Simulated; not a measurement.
# SiNH6Cl: results and run times by method

SiNH6Cl has 9 atoms, and is taken here as neutral and with spin multiplicity 1. A run at the CCSD(T)/def2-TZVPP level (199 basis functions) needed 32 s, on 2 threads of an Intel Xeon Platinum 8488C (Sapphire Rapids). Every run below took under a minute.

Neighbour distances: Si–N 1.75 Å, Cl–H 1.33 Å, Si–H 1.48 to 1.49 Å, N–H 1.01 Å. No bond of normal length joins SiNH5 and HCl, which come within 1.75 Å. Single points, computed with an electronic-structure code. Hardware for each run: 2 threads of an Intel Xeon Platinum 8488C (Sapphire Rapids).

| Method | Basis | Energy (hartree) | Correlation energy (hartree) | HOMO–LUMO gap (eV) | Wall time | Notes |
| --- | --- | --- | --- | --- | --- | --- |
| LDA | def2-TZVPP (199 functions) | −804.97571 | – | – | 0.85 s |  |
| PBE-D4 | def2-TZVPP (199 functions) | −807.71718 | – | – | 1.4 s |  |
| B97M-V | def2-TZVPP (199 functions) | −807.92444 | – | – | 4.7 s |  |
| r²SCAN-D4 | def2-TZVPP (199 functions) | −808.03949 | – | – | 2.5 s |  |
| B3LYP-D4 | def2-TZVPP (199 functions) | −808.18527 | – | – | 2.1 s |  |
| PBE0-D4 | def2-TZVPP (199 functions) | −807.79060 | – | 8.07 | 2.2 s |  |
| ωB97M-V | def2-TZVPP (199 functions) | −808.04465 | – | – | 5.5 s |  |
| B2PLYP | def2-TZVPP (199 functions) | −807.83061 | – | – | 3.6 s | 11 frozen orbitals |
| MP2 | def2-QZVPP (377 functions) | −807.08755 | −0.61119 | – | 14 s | 11 frozen orbitals |
| RPA@PBE | def2-TZVPP (199 functions) | −807.39069 | −0.97917 | – | 3.1 s | 11 frozen orbitals |
| CCSD(T) | def2-TZVPP (199 functions) | −807.08663 | −0.63548 | – | 32 s | 11 frozen orbitals |

With matching settings and hardware, B2PLYP/def2-TZVPP took about 2.5 times as long as PBE-D4/def2-TZVPP, RPA@PBE/def2-TZVPP about 2.2 times and CCSD(T)/def2-TZVPP about 23 times. No ratio to PBE-D4/def2-TZVPP is drawn for MP2/def2-QZVPP, since the runs differ in settings.

The CCSD(T)/def2-TZVPP run was launched with `dft run in.yaml --threads 2 --pin off --events-out ev --progress --plain --max-ram 4352MiB`.

Times are wall-clock times, each measured once on a shared host, where other jobs can slow it. The program was a development build of December 2026, and later builds may differ in speed. Unless noted, its times include a search for a lower state from other starts. The results hold for the settings shown, and need not be converged.
